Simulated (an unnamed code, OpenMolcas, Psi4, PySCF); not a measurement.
# How long does B3LYP take for AlHBr?

AlHBr (SMILES [AlH][Br]) has 3 atoms, and is taken here as neutral and with spin multiplicity 2.

Neighbour distances: Al–Br 2.28 Å, Al–H 1.60 Å. Single points, computed with the unnamed code. Settings: STO-3G (28 functions); unrestricted. Each run used 1 thread of an Arm Neoverse V1.

| Method | Energy (hartree) | Correlation energy (hartree) | Wall time | Notes |
| --- | --- | --- | --- | --- |
| BLYP | −2785.93620 | – | 1.9 s |  |
| PBE | −2785.49738 | – | 1.9 s |  |
| r²SCAN | −2786.15413 | – | 5.7 s |  |
| HF | −2784.26697 | – | 0.24 s |  |
| B3LYP | −2786.08442 | – | 2.0 s |  |
| HSE06 | −2785.75520 | – | 2.5 s |  |
| PBE0 | −2785.76060 | – | 2.0 s |  |
| B2PLYP | −2785.63566 | – | 2.2 s | 14 frozen orbitals |
| MP2 | −2784.28944 | −0.02247 | 0.24 s | 14 frozen orbitals |
| RPA@PBE | −2784.32273 | −0.07362 | 2.4 s | 14 frozen orbitals |
| CCSD(T) | −2784.30144 | −0.03447 | 0.54 s | 14 frozen orbitals |
| CCSDT | −2784.30169 | −0.03472 | 2.2 s | 14 frozen orbitals |
| CCSDT(Q) | −2784.30170 | −0.03473 | 5.7 s | 14 frozen orbitals |
| full CI | −2784.30167 | – | 1.1 s | 14 frozen orbitals |

No ratio to PBE is drawn for the higher levels, because of different settings or searches for a lower state. CCSDT(Q) lies 0.26 millihartree below CCSD(T).

The geometry is the same as above. Single points, run with Psi4 1.11. Settings: unrestricted.

| Method | Basis | Energy (hartree) | Dipole (D) | Notes |
| --- | --- | --- | --- | --- |
| BP86 | def2-SVPD (73 functions) | −2817.10733 | 1.41 | also forces |
| TPSS | 6-311G** (76 functions) | −2817.09665 | 1.63 |  |
| B3LYP | cc-pVTZ (91 functions) | −2817.30667 | 1.54 |  |

No ratio to BP86/def2-SVPD is drawn for TPSS/6-311G** or B3LYP/cc-pVTZ, since the runs differ in hardware and settings.

The geometry is the same as above. Single points, run with PySCF 2.14.0. Settings: STO-3G (28 functions); unrestricted. Each run used 1 thread of an Arm Neoverse V2.

| Method | Energy (hartree) | Dipole (D) | Notes |
| --- | --- | --- | --- |
| PBE | −2785.49738 | 2.84 |  |
| r²SCAN | −2786.15404 | 3.14 |  |
| B3LYP | −2786.08442 | 3.05 |  |
| B2PLYP | −2785.63566 | – | 14 frozen orbitals |

The geometry is the same as above. Single points with forces, computed with OpenMolcas 26.06. Settings: unrestricted. Hardware for each run: 1 thread of an Arm Neoverse V2.

| Method | Basis | Energy (hartree) | Dipole (D) |
| --- | --- | --- | --- |
| BP86 | def2-SVPD (73 functions) | −2817.10732 | 1.41 |
| TPSS | 6-311G** (76 functions) | −2817.09666 | 1.63 |
| HF | def2-SVP (55 functions) | −2814.55583 | 2.01 |
| PBE0 | def2-SVP (55 functions) | −2816.39616 | 1.55 |

The B3LYP/cc-pVTZ run was launched with `psi4 -n 1 job.in job.out`.

Each time is the wall time of a single run on a host shared with other jobs, which makes it rough. The times of the unnamed code are those of a development build of December 2026. Unless noted, its times include a search for a lower state from other starts. Results belong to these settings; their convergence is not shown here.
